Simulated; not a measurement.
# CH6BFSi2: results and run times by method

CH6BFSi2 (SMILES F[SiH]1CB1[SiH3]) has 11 atoms, and is taken here as neutral and with spin multiplicity 1. A run at the CCSD(T)/def2-TZVPP level (261 basis functions) needed 2.3 min, on 4 threads of an Arm Neoverse V1.

Neighbour distances include: Si–F 1.60 Å, Si–C 2.03 Å, B–Si 1.88 to 1.99 Å, B–C 1.48 Å. Single points, run with an electronic-structure code. Each one ran with 4 threads of an Arm Neoverse V1.

| Method | Basis | Energy (hartree) | Correlation energy (hartree) | HOMO–LUMO gap (eV) | Dipole (D) | Wall time | Notes |
| --- | --- | --- | --- | --- | --- | --- | --- |
| PBE-D4 | def2-TZVPP (261 functions) | −744.98480 | – | 3.67 | 1.89 | 2.8 s | also forces |
| r²SCAN-D4 | def2-TZVPP (261 functions) | −745.33828 | – | 4.04 | 1.91 | 4.9 s | also forces |
| B3LYP-D4 | def2-TZVPP (261 functions) | −745.53645 | – | 5.26 | 1.90 | 5.5 s | also forces |
| PBE0-D4 | def2-TZVPP (261 functions) | −745.05245 | – | 5.61 | – | 3.3 s |  |
| ωB97X-V | def2-TZVPP (261 functions) | −745.32746 | – | 9.98 | – | 9.0 s |  |
| B2PLYP | def2-TZVPP (261 functions) | −745.11009 | – | – | – | 6.0 s | 13 frozen orbitals |
| MP2 | def2-QZVPP (491 functions) | −744.27074 | −0.82420 | – | – | 24 s | 13 frozen orbitals |
| CCSD(T) | def2-TZVPP (261 functions) | −744.26742 | −0.84640 | – | – | 2.3 min | 13 frozen orbitals |

With matching settings and hardware, r²SCAN-D4/def2-TZVPP took about 1.8 times as long as PBE-D4/def2-TZVPP, and B3LYP-D4/def2-TZVPP about 2.0 times. No ratio to PBE-D4/def2-TZVPP is drawn for the other higher levels, since the runs differ in settings.

The CCSD(T)/def2-TZVPP run was launched with `dft run in.yaml --threads 4 --pin off --events-out ev --progress --plain --max-ram 10444MiB`.

Each time is the wall time of a single run on a host shared with other jobs, which makes it rough. The times of the program are those of a development build of December 2026. Unless noted, its times include a search for a lower state from other starts. The results hold for the settings shown, and need not be converged.
